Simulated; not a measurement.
# How long does RPA@PBE take for Ge4Si2?

Ge4Si2 has 6 atoms, and is taken here with a charge of +1 and with spin multiplicity 2. A run at the RPA@PBE/def2-TZVP level (266 basis functions) needed 20 s, on 4 threads of an Arm Neoverse V1, building on an earlier run.

Neighbour distances: Ge–Ge 2.48 to 2.49 Å, Ge–Si 2.41 to 2.87 Å, Si–Si 2.33 Å. Single points, run with an electronic-structure code. Settings: def2-TZVP (266 functions); unrestricted; no search from other starts; started from an earlier run. Hardware for each run: 4 threads of an Arm Neoverse V1.

| Method | Energy (hartree) | Correlation energy (hartree) | Wall time | Notes |
| --- | --- | --- | --- | --- |
| PBE-D4 | −8885.28570 | – | 11 s | also forces |
| revPBE-D4 | −8886.08288 | – | 10 s |  |
| r²SCAN-D4 | −8886.69881 | – | 29 s |  |
| HF | −8879.06489 | – | 39 s |  |
| PBE0-D4 | −8885.51195 | – | 31 s |  |
| MP2 | −8880.20436 | −1.13947 | 45 s | 46 frozen orbitals |
| RPA@PBE | −8880.67532 | −1.73620 | 20 s | 46 frozen orbitals |

No ratio to PBE-D4 is drawn for the higher levels, since the runs differ in settings. ⟨S²⟩ of the unrestricted determinant reaches 1.21, against 0.75 for a pure spin state.

The RPA@PBE run was launched with `dft run in.yaml --threads 4 --pin off --events-out ev --progress --plain --max-ram 4787MiB`.

Times are wall-clock times, each measured once on a host shared with other jobs, which makes it rough. The times of the program are those of a development build of December 2026. The results hold for the settings shown, and need not be converged.
